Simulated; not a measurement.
# Timings for C5H6BNO2: r²SCAN, CCSD(T) and more

C5H6BNO2 (SMILES OB(O)c1ccccn1) has 15 atoms, and is taken here as neutral and with spin multiplicity 1. A run at the CCSD(T)/def2-SVP level (156 basis functions) needed 53 s, on 4 threads of an Arm Neoverse V2. Every run below took under a minute.

Neighbour distances include: C–N 1.33 to 1.35 Å, B–O 1.36 to 1.37 Å, C–C 1.39 to 1.41 Å, B–C 1.58 Å. Single points, computed with an electronic-structure code. Each one ran with 4 threads of an Arm Neoverse V2.
- MP2 (def2-TZVPP, 363 functions; 9 frozen orbitals): 12 s; energy −423.51988 hartree, correlation energy −1.54565 hartree
- CCSD(T) (def2-SVP, 156 functions; 9 frozen orbitals): 53 s; energy −422.83181 hartree, correlation energy −1.34178 hartree

No ratio is drawn from the two times, since the runs differ in settings.

Another geometry was used too. Neighbour distances include: C–N 1.32 to 1.33 Å, B–O 1.35 to 1.36 Å, C–C 1.38 to 1.40 Å, B–C 1.59 Å. Single point, computed with an electronic-structure code. Settings: def2-SVP (156 functions); no search from other starts. r²SCAN-D4 took 2.0 s on 4 threads of an Arm Neoverse V2. Result: energy −423.75434 hartree.

The CCSD(T)/def2-SVP run was launched with `dft run input.yaml --threads 4 --pin off --max-ram 7830MiB --events-out events.jsonl --progress --plain --runs-dir runs`.

Each time is the wall time of a single run on a shared host, where other jobs can slow it. The times of the program are those of a development build of December 2026. Unless noted, its times include a search for a lower state from other starts. Results belong to these settings; their convergence is not shown here.
